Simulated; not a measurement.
# CdSi2NH6Cl at 2 levels of theory: results, times and hardware

CdSi2NH6Cl has 11 atoms, and is taken here as neutral and with spin multiplicity 1. A run at the r²SCAN-D4/def2-SVP level (129 basis functions) took 3.3 s, on 2 threads of an Arm Neoverse V2. Every run below took under ten seconds.

Neighbour distances include: Cd–Cl 2.27 Å, Cd–Si 3.10 Å, Cd–N 2.06 Å, Si–N 1.73 Å. Single points, computed with an electronic-structure code. Hardware for each run: 2 threads of an Arm Neoverse V2.

| Method | Basis | Energy (hartree) | HOMO–LUMO gap (eV) | Wall time | Notes |
| --- | --- | --- | --- | --- | --- |
| r²SCAN-D4 | def2-SVP (129 functions) | −1264.89004 | 2.26 | 3.3 s | no search from other starts; core potential |
| HF | STO-3G (65 functions) | −6494.73106 | – | 0.76 s |  |

No ratio is drawn from the two times, since the runs differ in settings.

The r²SCAN-D4/def2-SVP run was launched with `dft run input.yaml --threads 2 --pin off --max-ram 6090MiB --events-out events.jsonl --progress --plain --runs-dir runs`.

Each time is the wall time of a single run on a shared host, where other jobs can slow it. The program was a development build of December 2026, and later builds may differ in speed. Unless noted, its times include a search for a lower state from other starts. The results hold for the settings shown, and need not be converged.
